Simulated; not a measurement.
Timings for CH8AlClSi2: BLYP, CCSD(T) and more

CH8AlClSi2 has 13 atoms, and is taken here as neutral and with spin multiplicity 1. A run at the CCSD(T)/def2-TZVPP level (311 basis functions) finished in 7.6 min, on 4 threads of an AMD EPYC 9R14 (Zen 4).

Neighbour distances include: Al–Cl 2.56 Å, Si–Si 2.34 Å, Al–Si 2.46 Å, C–Cl 1.83 Å. Single points, computed with an electronic-structure code. Each one ran with 4 threads of an AMD EPYC 9R14 (Zen 4).

Method     Basis                       Energy (hartree)  Correlation energy (hartree)  HOMO–LUMO gap (eV)  Dipole (D)  Wall time  Notes
BLYP-D4    def2-TZVPP (311 functions)  −1324.55351       –                             4.05                –           2.2 s
revPBE-D4  def2-TZVPP (311 functions)  −1324.33538       –                             4.08                –           2.2 s
B97M-V     def2-TZVPP (311 functions)  −1324.25422       –                             4.47                –           8.5 s
r²SCAN-D4  def2-TZVPP (311 functions)  −1324.43659       –                             4.48                2.24        4.8 s      also forces
HSE06-D4   def2-TZVPP (311 functions)  −1323.99025       –                             5.23                –           4.3 s
LC-ωPBE    def2-TZVPP (311 functions)  −1324.15774       –                             10.63               –           3.3 s
PBE0-D4    def2-TZVPP (311 functions)  −1324.02111       –                             5.99                –           3.9 s
B2PLYP     def2-TZVPP (311 functions)  −1324.03410       –                             –                   –           7.0 s      21 frozen orbitals
MP2        def2-QZVPP (577 functions)  −1322.64045       −0.75520                      –                   –           24 s       21 frozen orbitals
RPA@PBE    def2-TZVPP (311 functions)  −1323.06580       −1.29268                      –                   –           5.5 s      21 frozen orbitals
CCSD(T)    def2-TZVPP (311 functions)  −1322.65886       −0.81283                      –                   –           7.6 min    21 frozen orbitals

With matching settings and hardware, B2PLYP/def2-TZVPP took about 3.2 times as long as BLYP-D4/def2-TZVPP, RPA@PBE/def2-TZVPP about 2.5 times and CCSD(T)/def2-TZVPP about 210 times. No ratio to BLYP-D4/def2-TZVPP is drawn for r²SCAN-D4/def2-TZVPP or MP2/def2-QZVPP, since the runs differ in settings.

Times are wall-clock times, each measured once on a host shared with other jobs, which makes it rough. The times of the program are those of a development build of December 2026. Unless noted, its times include a search for a lower state from other starts. Results belong to these settings; their convergence is not shown here.
